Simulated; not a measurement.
CH4AlNSn at 2 levels of theory: results, times and hardware

CH4AlNSn (SMILES [CH2]1[AlH-]2[NH+]=[Sn]12) has 8 atoms, and is taken here as neutral and with spin multiplicity 3, which need not be its ground state. A run at the PBE0/def2-TZVPD level (209 basis functions) took 50 s, on 1 thread of an AMD EPYC (Zen 3). Every run below took under a minute.

Neighbour distances include: Al–Sn 2.92 Å, Sn–N 2.08 Å, Sn–C 2.24 Å, Al–N 1.80 Å. Single point, run with an electronic-structure code. Settings: def2-TZVPD (209 functions); unrestricted; core potential. PBE0 took 50 s on 1 thread of an AMD EPYC (Zen 3). Result: energy −551.77868 hartree.

Another geometry was used too. Neighbour distances include: Al–Sn 2.95 Å, Sn–N 2.09 Å, Sn–C 2.30 Å, Al–N 1.82 Å. Single point, run with an electronic-structure code. Settings: def2-SVP (92 functions); unrestricted; no search from other starts; core potential. r²SCAN-D4 took 12 s on 1 thread of an AMD EPYC (Zen 3). Result: energy −551.79818 hartree.

The PBE0/def2-TZVPD run was launched with:
    dft run input.yaml --threads 1 --pin off --max-ram 2610MiB --events-out events.jsonl --progress --plain --runs-dir runs

Each time is the wall time of a single run on a shared host, where other jobs can slow it. The program was a development build of December 2026, and later builds may differ in speed. Unless noted, its times include a search for a lower state from other starts. The results hold for the settings shown, and need not be converged.
